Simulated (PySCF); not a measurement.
Timings for C3H3Mg: BLYP, B3LYP and more

C3H3Mg has 7 atoms, and is taken here with a charge of +1 and with spin multiplicity 1. A run at the B3LYP-D3(BJ)/ma-def2-TZVP level (159 basis functions) finished in 5.1 s in PySCF, on 1 thread of an Arm Neoverse N1. Every run below took under a minute.

Neighbour distances: Mg–C 2.15 Å, C–C 1.22 to 1.42 Å, C–H 1.08 to 1.10 Å. Single points, computed with PySCF 2.14.0 (with in-house routines). Settings: ma-def2-TZVP (159 functions); density fitting. Each one ran with 1 thread of an Arm Neoverse N1.

Method        Energy (hartree)  HOMO–LUMO gap (eV)  Wall time
BLYP-D3(BJ)   −315.87379        1.42                13 s
BP86-D3(BJ)   −315.91395        1.46                13 s
M06-L         −315.86553        1.58                31 s
HF            −314.66346        6.91                1.8 s
B3LYP-D3(BJ)  −315.92653        2.50                5.1 s
BHandHLYP     −315.81422        4.15                4.7 s
PBE0-D3(BJ)   −315.64141        2.83                5.5 s

At the same numerical settings on the same kind of machine, PBE0-D3(BJ) took about 0.42 times as long as BLYP-D3(BJ). A ratio under one can come from fewer iterations or a quieter host. No ratio to BLYP-D3(BJ) is drawn for M06-L, since the runs differ in settings.

Each time is the wall time of a single run on a shared host, where other jobs can slow it. Results belong to these settings; their convergence is not shown here.
